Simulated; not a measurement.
# The cost of calculations on KCd4P3

The system is a crystal of composition KCd4P3. A run at the HSE06 level (8 atoms, 4×4×4 k mesh) needed 2.0 min, on one NVIDIA H100 GPU and 2 threads of an AMD EPYC 7R13 (Zen 3).

Cell: 8 atoms, space group R-3m, edges of 12.151 Å, angles of 20.7°, 24.54 Å³ per atom. Single points with forces and stress, computed with an electronic-structure code. Settings: no spin polarisation.

| Method | Basis | k mesh | Gap (eV) | Pressure (GPa) | Largest force (eV/Å) | Wall time | Hardware | Notes |
| --- | --- | --- | --- | --- | --- | --- | --- | --- |
| PBE | PAW, 420 eV | 8×8×8 | none | 1.3 | 0.114 | 24 s | 2 threads, AMD EPYC 7R13 (Zen 3) | also bands on a path and fields on a grid |
| r²SCAN | PAW, 500 eV | 6×6×6 | 0.34 | 0.0 | 0.000 | 24 s | 2 threads, Arm Neoverse V1 |  |
| HSE06 | PAW, 420 eV | 4×4×4 | 0.66 | 0.3 | 0.023 | 2.0 min | 1 × NVIDIA H100 + 2 threads, AMD EPYC 7R13 (Zen 3) | also bands on a path and fields on a grid |

No ratio to PBE is drawn for r²SCAN or HSE06, since the runs differ in hardware and settings.

Starting cell: 8 atoms, space group R-3m, edges of 12.276 Å, angles of 20.6°, 25.18 Å³ per atom. Relaxation of cell and atoms, computed with an electronic-structure code. Settings: plane waves to 500 eV with PAW; a 6×6×6 k mesh; no spin polarisation. r²SCAN took 80 s on 2 threads of an AMD EPYC 7R13 (Zen 3). Result: relaxed volume 24.54 Å³/atom, gap 0.34 eV.

The r²SCAN (relaxation) run was launched with `dft run input.yaml --threads 2 --pin off --max-ram 20275MiB --backend cpu --events-out ev --progress --plain --runs-dir out`.

Times are wall-clock times, each measured once on a host shared with other jobs, which makes it rough. Other jobs may have used the GPU too. The program was a development build of December 2026, and later builds may differ in speed. Gaps are read on the k mesh, which can miss the band edges. The results hold for the settings shown, and need not be converged.
